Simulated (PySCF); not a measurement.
# What HF and B2PLYP cost for C3H10BS

C3H10BS (SMILES [BH3-]SCCC) has 15 atoms, and is taken here with a charge of −1 and with spin multiplicity 1. A run at the B2PLYP/pcseg-1 level (124 basis functions) took 1.7 min in PySCF, on 1 thread of an Intel Xeon at 2.5 GHz (Skylake/Cascade Lake). Every run below took under five minutes.

Neighbour distances include: C–S 1.82 Å, B–S 1.95 Å, C–C 1.52 Å, C–H 1.09 to 1.10 Å. Single points, run with PySCF 2.14.0. Each run used 1 thread of an Intel Xeon at 2.5 GHz (Skylake/Cascade Lake).
- HF (def2-SVP, 124 functions; also forces): 53 s; energy −541.42329 hartree, HOMO–LUMO gap 11.69 eV
- B3LYP (6-31G*, 99 functions; Cartesian functions; also forces): 1.9 min; energy −543.42859 hartree, HOMO–LUMO gap 6.55 eV
- PBE0 (def2-SVP, 124 functions; also forces): 2.4 min; energy −542.86760 hartree, HOMO–LUMO gap 6.05 eV
- B2PLYP (pcseg-1, 124 functions; 9 frozen orbitals): 1.7 min; energy −543.04071 hartree

With matching settings and hardware, PBE0/def2-SVP took about 2.7 times as long as HF/def2-SVP. No ratio to HF/def2-SVP is drawn for B3LYP/6-31G* or B2PLYP/pcseg-1, since the runs differ in settings.

The B2PLYP/pcseg-1 run was launched with `OMP_NUM_THREADS=1 python calc.py`.

Times are wall-clock times, each measured once on a shared host, where other jobs can slow it. The results hold for the settings shown, and need not be converged.
